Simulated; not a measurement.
# The cost of calculations on GaH4SO

GaH4SO has 7 atoms, and is taken here with a charge of +1 and with spin multiplicity 1. A run at the CCSD(T)/def2-TZVPP level (177 basis functions) took 62 s, on 2 threads of an Arm Neoverse V1. Every run below took under five minutes.

Neighbour distances include: Ga–S 2.42 Å, Ga–O 1.74 Å, Ga–H 1.53 Å, S–H 1.35 Å. Single points, computed with an electronic-structure code. Settings: def2-TZVPP (177 functions). Each run used 2 threads of an Arm Neoverse V1.

| Method | Energy (hartree) | Correlation energy (hartree) | HOMO–LUMO gap (eV) | Wall time | Notes |
| --- | --- | --- | --- | --- | --- |
| PBE-D4 | −2399.95048 | – | – | 2.2 s |  |
| r²SCAN-D4 | −2400.41867 | – | – | 4.9 s |  |
| B3LYP-D4 | −2400.57051 | – | – | 3.9 s |  |
| PBE0-D4 | −2400.02124 | – | 8.03 | 4.0 s |  |
| ωB97M-V | −2400.33417 | – | – | 12 s |  |
| CCSD(T) | −2398.50653 | −0.69369 | – | 62 s | 15 frozen orbitals |

On like hardware and at like settings, r²SCAN-D4 took about 2.3 times as long as PBE-D4, ωB97M-V about 5.6 times and CCSD(T) about 29 times.

The CCSD(T) run was launched with `dft run in.yaml --threads 2 --pin off --events-out ev --progress --plain --max-ram 4352MiB`.

Each time is the wall time of a single run on a shared host, where other jobs can slow it. The times of the program are those of a development build of December 2026. Unless noted, its times include a search for a lower state from other starts. The results hold for the settings shown, and need not be converged.
